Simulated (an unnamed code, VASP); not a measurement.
# The cost of calculations on PbSn3O4

The system is a crystal of composition PbSn3O4. A relaxation of cell and atoms at the r²SCAN level (16 atoms, 6×6×4 k mesh) needed 9.6 min in the unnamed code, on 2 threads of an Intel Xeon 6975P-C (Granite Rapids).

Starting cell: 16 atoms, space group P4mm, edges of 5.448, 5.448 and 10.077 Å, angles of 90°, 18.70 Å³ per atom. Relaxation of cell and atoms, run with the unnamed code. Settings: plane waves to 500 eV with PAW; a 6×6×4 k mesh; no spin polarisation. r²SCAN took 9.6 min on 2 threads of an Intel Xeon 6975P-C (Granite Rapids). Result: relaxed volume 18.81 Å³/atom, gap 0.69 eV.

Another cell: 8 atoms, space group P4mm, edges of 5.523, 5.523 and 5.205 Å, angles of 90°, 19.85 Å³ per atom. Single point with forces and stress, computed with VASP 6.6.1. Settings: plane waves to 600 eV with PAW (O, Pb_d, Sn_d); a 6×6×6 k mesh; no spin polarisation; PBE. Result: gap 0.74 eV, pressure 0.1 GPa, largest force 0.077 eV/Å.

The r²SCAN run was launched with `dft run input.yaml --threads 2 --pin off --max-ram 5120MiB --backend cpu --events-out ev --progress --plain --runs-dir out`.

Times are wall-clock times, each measured once on a host shared with other jobs, which makes it rough. The unnamed code was a development build of December 2026, and later builds may differ in speed. Gaps are read on the k mesh, which can miss the band edges. Results belong to these settings; their convergence is not shown here.
